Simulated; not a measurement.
# ZnGa47O72: results and run times by method

The system is a supercell of composition ZnGa47O72 with a charge of +1 per cell. A run at the HSE06 level (120 atoms, 1×1×1 shifted k mesh) took 2.4 min, on one NVIDIA GB200 GPU and 8 threads of an Arm Neoverse V2. Every run below took under five minutes.

Cell: 120 atoms, edges of 12.277, 9.142 and 11.621 Å, angles of 90°, 103.7° and 90°, 10.56 Å³ per atom. Single point with forces, populations and analysis of states, computed with an electronic-structure code. Settings: plane waves to 420 eV with PAW; a 1×1×1 shifted k mesh; spin-polarised; symmetry off. HSE06 took 2.4 min on one NVIDIA GB200 GPU and 8 threads of an Arm Neoverse V2. Result: gap 0.34 eV, largest force 1.049 eV/Å, net moment 2.00 μB.

The forces show that the atoms are well away from equilibrium.

Starting cell: 120 atoms, edges of 12.277, 9.142 and 11.621 Å, angles of 90°, 103.7° and 90°, 10.56 Å³ per atom. Its atoms' positions may differ from those above. Relaxation of the atoms, computed with an electronic-structure code. Further output: populations. Settings: plane waves to 420 eV with PAW; a 1×1×1 shifted k mesh; spin-polarised; symmetry off. PBEsol took 11 s on one NVIDIA GB200 GPU and 8 threads of an Arm Neoverse V2. Result: gap 0.02 eV, net moment 1.98 μB.

The HSE06 run was launched with `dft run in.yaml --threads 8 --pin off --max-ram 118750MiB --runs-dir r --events-out ev --progress --plain --backend cuda --devices 0, --max-vram 170GiB`.

Each time is the wall time of a single run on a shared host, where other jobs can slow it. Other jobs may have used the GPU too. The program was a development build of December 2026, and later builds may differ in speed. With spin, its times can include a search for a lower state. Gaps lie between the cell's highest filled and lowest empty level on the k mesh. Results belong to these settings; their convergence is not shown here.
